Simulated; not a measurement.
# ZnF4 at 4 levels of theory: results, times and hardware

ZnF4 has 5 atoms, and is taken here with a charge of −1 and with spin multiplicity 2. A run at the CCSD(T)/def2-SVPD level (126 basis functions) needed 2.7 min, on 4 threads of an Arm Neoverse V2, building on an earlier run. Every run below took under five minutes.

Neighbour distances: Zn–F 1.96 Å. Single points, computed with an electronic-structure code. Settings: unrestricted; no search from other starts; started from an earlier run. Hardware for each run: 4 threads of an Arm Neoverse V2.

| Method | Basis | Energy (hartree) | Correlation energy (hartree) | Wall time | Notes |
| --- | --- | --- | --- | --- | --- |
| PBE-D4 | def2-TZVPD (211 functions) | −2178.42496 | – | 14 s |  |
| r²SCAN-D4 | def2-TZVPD (211 functions) | −2178.87870 | – | 19 s |  |
| PBE0-D4 | def2-TZVPD (211 functions) | −2178.39730 | – | 15 s |  |
| CCSD(T) | def2-SVPD (126 functions) | −2176.18620 | −1.10726 | 2.7 min | 13 frozen orbitals |

No ratio to PBE-D4/def2-TZVPD is drawn for r²SCAN-D4/def2-TZVPD, PBE0-D4/def2-TZVPD or CCSD(T)/def2-SVPD, because of different settings or a start from an earlier run. The T1 diagnostic reaches 0.047, so coupled cluster is less dependable here than usual.

The CCSD(T)/def2-SVPD run was launched with `dft run in.yaml --threads 4 --pin off --events-out ev --progress --plain --max-ram 3916MiB`.

Times are wall-clock times, each measured once on a host shared with other jobs, which makes it rough. The program was a development build of December 2026, and later builds may differ in speed. Results belong to these settings; their convergence is not shown here.
